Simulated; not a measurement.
# Timings for CH2AlS: r²SCAN, CCSD(T) and more

CH2AlS (SMILES [CH]1[AlH][S]1) has 5 atoms, and is taken here as neutral and with spin multiplicity 2. A run at the CCSD(T)/def2-TZVP level (117 basis functions) took 64 s, on 1 thread of an AMD EPYC (Zen 3).

Neighbour distances include: Al–S 2.19 Å, C–S 1.87 Å, Al–C 1.88 Å, Al–H 1.53 Å. Single points, run with an electronic-structure code. Settings: unrestricted. Hardware for each run: 1 thread of an AMD EPYC (Zen 3).
- r²SCAN-D4 (def2-SVP, 60 functions; no search from other starts): 4.5 s; energy −679.56078 hartree
- HF (STO-3G, 25 functions): 0.44 s; energy −670.65935 hartree

No ratio is drawn from the two times, since the runs differ in settings.

Another geometry was used too. Neighbour distances include: Al–S 2.21 Å, C–S 1.83 Å, Al–C 1.83 Å, Al–H 1.56 Å. Single point, computed with an electronic-structure code. Settings: def2-TZVP (117 functions); unrestricted. CCSD(T) (11 frozen orbitals) took 64 s on 1 thread of an AMD EPYC (Zen 3). Result: energy −678.89440 hartree, correlation energy −0.43223 hartree.

The CCSD(T)/def2-TZVP run was launched with `dft run input.yaml --threads 1 --pin off --max-ram 2610MiB --events-out events.jsonl --progress --plain --runs-dir runs`.

Each time is the wall time of a single run on a shared host, where other jobs can slow it. The times of the program are those of a development build of December 2026. Unless noted, its times include a search for a lower state from other starts. Results belong to these settings; their convergence is not shown here.
